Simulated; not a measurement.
# What PBE and B2PLYP cost for CN4O2

CN4O2 (SMILES N#N.N#N.O=C=O) has 7 atoms, and is taken here as neutral and with spin multiplicity 1. A geometry optimisation at the B2PLYP/def2-TZVPP level (217 basis functions) took 20 min, on 4 threads of an Intel Xeon at 2.5 GHz (Skylake/Cascade Lake).

Neighbour distances at the start: N–N 1.11 Å, C–O 1.17 Å. No bond of normal length joins N2, N2 and CO2, which come within 3.15 Å. Geometry optimisations, computed with an electronic-structure code.

| Method | Basis | Energy (hartree) | Dipole (D) | Wall time | Hardware | Notes |
| --- | --- | --- | --- | --- | --- | --- |
| PBE-D4 | def2-SVP (98 functions) | −406.90581 | 0.19 | 18 s | 4 threads, Intel Xeon at 2.5 GHz (Skylake/Cascade Lake) |  |
| r²SCAN-D4 | def2-TZVPP (217 functions) | −407.60729 | 0.19 | 3.4 min | 4 threads, Intel Xeon at 2.5 GHz (Skylake/Cascade Lake) |  |
| HF | 6-31G* (105 functions) | −405.52353 | 0.16 | 1.8 min | 4 threads, Intel Xeon at 2.5 GHz (Skylake/Cascade Lake) |  |
| B3LYP-D4 | def2-TZVPP (217 functions) | −407.82241 | 0.18 | 3.3 min | 4 threads, Intel Xeon at 2.5 GHz (Skylake/Cascade Lake) |  |
| PBE0-D4 | def2-TZVPP (217 functions) | −407.36395 | 0.18 | 68 s | 4 threads, Intel Xeon 6975P-C (Granite Rapids) |  |
| B2PLYP | def2-TZVPP (217 functions) | −407.55888 | – | 20 min | 4 threads, Intel Xeon at 2.5 GHz (Skylake/Cascade Lake) | 7 frozen orbitals |

No ratio to PBE-D4/def2-SVP is drawn for the higher levels, since the runs differ in hardware or settings.

The B2PLYP/def2-TZVPP run was launched with `dft run input.yaml --threads 4 --pin off --max-ram 10240MiB --backend cpu --events-out ev --progress --plain --runs-dir out`.

Times are wall-clock times, each measured once on a shared host, where other jobs can slow it. The times of the program are those of a development build of December 2026. Unless noted, its times include a search for a lower state from other starts. Results belong to these settings; their convergence is not shown here.
